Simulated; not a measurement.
# Timings for Ti2S3: PBE and r²SCAN

The system is a crystal of composition Ti2S3. A relaxation of cell and atoms at the r²SCAN level (10 atoms, 8×8×8 k mesh) needed 2.3 min, on 4 threads of an Arm Neoverse V2. Every run below took under five minutes.

Starting cell: 10 atoms, space group C2/m, edges of 5.945, 5.945 and 6.037 Å, angles of 99.5°, 99.5° and 119.9°, 17.47 Å³ per atom. Relaxations of cell and atoms, run with an electronic-structure code. Settings: an 8×8×8 k mesh; no spin polarisation.
- PBE (plane waves to 420 eV with PAW): 3.4 min on 1 thread of an Intel Xeon 6975P-C (Granite Rapids); relaxed volume 17.48 Å³/atom, no gap
- r²SCAN (plane waves to 500 eV with PAW): 2.3 min on 4 threads of an Arm Neoverse V2; relaxed volume 17.45 Å³/atom, no gap

No cost ratio is given, since the runs differ in hardware and settings.

The r²SCAN run was launched with `dft run input.yaml --threads 4 --pin off --max-ram 8192MiB --backend cpu --events-out ev --progress --plain --runs-dir out`.

Each time is the wall time of a single run on a host shared with other jobs, which makes it rough. The program was a development build of December 2026, and later builds may differ in speed. Results belong to these settings; their convergence is not shown here.
